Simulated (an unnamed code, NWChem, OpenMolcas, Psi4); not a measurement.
Timings for SnH2O2: PBE, CCSD(T) and more

SnH2O2 (SMILES [OH][Sn][OH]) has 5 atoms, and is taken here as neutral and with spin multiplicity 1. A run at the CCSD(T)/def2-SVP level (64 basis functions) needed 9.9 s in the unnamed code, on 1 thread of an Arm Neoverse V1.

Neighbour distances: Sn–O 1.97 to 1.99 Å, O–H 0.96 Å. Single points, run with the unnamed code. Settings: def2-SVP (64 functions); core potential. Each one ran with 1 thread of an Arm Neoverse V1.

Method   Energy (hartree)  Correlation energy (hartree)  HOMO–LUMO gap (eV)  Wall time  Notes
PBE      −365.71411        –                             3.69                4.2 s
SVWN5    −364.46517        –                             3.68                3.9 s
r²SCAN   −365.87653        –                             4.04                7.5 s
HF       −364.15156        –                             10.74               2.0 s
B3LYP    −365.94401        –                             5.13                4.8 s
HSE06    −365.70597        –                             4.77                5.4 s
PBE0     −365.71388        –                             5.54                5.4 s
B2PLYP   −365.46806        –                             –                   7.5 s      6 frozen orbitals
MP2      −364.62747        −0.47591                      –                   2.7 s      6 frozen orbitals
RPA@PBE  −364.83932        −0.73359                      –                   8.7 s      6 frozen orbitals
CCSD(T)  −364.65564        −0.50408                      –                   9.9 s      6 frozen orbitals

At the same numerical settings on the same kind of machine, B2PLYP took about 1.8 times as long as PBE, MP2 about 0.65 times and RPA@PBE about 2.1 times. A ratio under one can come from fewer iterations or a quieter host. No ratio to PBE is drawn for some of the others, because of different settings or possibly different loads on the hosts. MP2 gives 94 % of the correlation energy of CCSD(T).

The geometry is the same as above. Single points, run with OpenMolcas 26.06. Settings: def2-SVP (64 functions); core potential. Hardware for each run: 1 thread of an Arm Neoverse V1.

Method   Energy (hartree)  Correlation energy (hartree)  HOMO–LUMO gap (eV)  Dipole (D)  Notes
PBE      −365.71411        –                             3.69                2.19        also forces
r²SCAN   −365.87646        –                             4.04                2.31        also forces
HF       −364.15156        –                             10.74               2.79        also forces
B3LYP    −365.94400        –                             5.13                2.38        also forces
B2PLYP   −365.46806        –                             –                   –           6 frozen orbitals
MP2      −364.62747        −0.47591                      –                   –           6 frozen orbitals
CCSD(T)  −364.65564        −0.50408                      –                   –           6 frozen orbitals

MP2 gives 94 % of the correlation energy of CCSD(T).

The geometry is the same as above. Single points, run with Psi4 1.11. Settings: core potential.

Method     Basis                      Energy (hartree)  Correlation energy (hartree)  HOMO–LUMO gap (eV)  Dipole (D)  Hardware                                                Notes
PBE        def2-SVPD (94 functions)   −365.74600        –                             3.75                2.44        1 thread, AMD EPYC 9R45 (Zen 5)                         also forces
r²SCAN-D4  def2-SVP (64 functions)    −365.87761        –                             4.04                2.31        1 thread, Intel Xeon at 2.5 GHz (Skylake/Cascade Lake)  density fitting
HF         def2-SVP (64 functions)    −364.15156        –                             10.74               2.79        1 thread, Intel Xeon Platinum 8259CL (Cascade Lake)     also forces
B3LYP      def2-TZVP (124 functions)  −366.15862        –                             5.14                2.62        1 thread, AMD EPYC 9R45 (Zen 5)                         also forces
MP2        def2-SVP (64 functions)    −364.62747        −0.47591                      –                   –           1 thread, Intel Xeon Platinum 8259CL (Cascade Lake)     6 frozen orbitals
CCSD(T)    def2-SVP (64 functions)    −364.65564        −0.50408                      –                   –           1 thread, Intel Xeon Platinum 8259CL (Cascade Lake)     6 frozen orbitals

MP2/def2-SVP gives 94 % of the correlation energy of CCSD(T)/def2-SVP.

The geometry is the same as above. Single points, computed with NWChem 7.3.0. Settings: def2-SVP (64 functions); core potential. Hardware for each run: 1 thread of an Intel Xeon at 2.3 GHz.

Method   Energy (hartree)  Correlation energy (hartree)  HOMO–LUMO gap (eV)  Dipole (D)  Notes
PBE      −365.71411        –                             3.69                2.19        also forces
HF       −364.15156        –                             –                   –           also forces
PBE0     −365.71388        –                             5.54                2.41        also forces
MP2      −364.62747        −0.47591                      –                   –           6 frozen orbitals; also forces
CCSD(T)  −364.65564        −0.50408                      –                   –           6 frozen orbitals

MP2 gives 94 % of the correlation energy of CCSD(T).

The CCSD(T)/def2-SVP (unnamed code) run was launched with:
    dft run molecule.yaml --threads 1 --pin off --max-ram 3480MiB --events-out events.jsonl --progress --plain --runs-dir runs

Times are wall-clock times, each measured once on a shared host, where other jobs can slow it. The unnamed code was a development build of December 2026, and later builds may differ in speed. Unless noted, its times include a search for a lower state from other starts. The results hold for the settings shown, and need not be converged.
